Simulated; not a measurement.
Si2H4OF: results and run times by method

Si2H4OF (SMILES [O-][SiH](F)[SiH3]) has 8 atoms, and is taken here with a charge of −1 and with spin multiplicity 1. A run at the CCSD(T)/def2-SVPD level (126 basis functions) finished in 6.0 s, on 2 threads of an Intel Xeon 6975P-C (Granite Rapids). Every run below took under ten seconds.

Neighbour distances: Si–Si 2.39 Å, Si–F 1.70 Å, Si–O 1.57 Å, Si–H 1.50 to 1.52 Å. Single points, computed with an electronic-structure code. Each run used 2 threads of an Intel Xeon 6975P-C (Granite Rapids).

Method   Basis                        Energy (hartree)  Correlation energy (hartree)  Wall time  Notes
MP2      def2-TZVPPD (244 functions)  −755.48380        −0.76504                      3.3 s      12 frozen orbitals
CCSD(T)  def2-SVPD (126 functions)    −754.97470        −0.67613                      6.0 s      12 frozen orbitals

No ratio is drawn from the two times, since the runs differ in settings.

Another geometry was used too. Neighbour distances: Si–Si 2.30 Å, Si–F 1.68 Å, Si–O 1.53 Å, Si–H 1.48 to 1.50 Å. Single point, computed with an electronic-structure code. Settings: def2-SVPD (126 functions); no search from other starts. r²SCAN-D4 took 0.96 s on 2 threads of an Intel Xeon 6975P-C (Granite Rapids). Result: energy −756.15745 hartree, HOMO–LUMO gap 4.78 eV.

The CCSD(T)/def2-SVPD run was launched with:
    dft run input.yaml --threads 2 --pin off --max-ram 4350MiB --events-out events.jsonl --progress --plain --runs-dir runs

Times are wall-clock times, each measured once on a host shared with other jobs, which makes it rough. The times of the program are those of a development build of December 2026. Unless noted, its times include a search for a lower state from other starts. The results hold for the settings shown, and need not be converged.
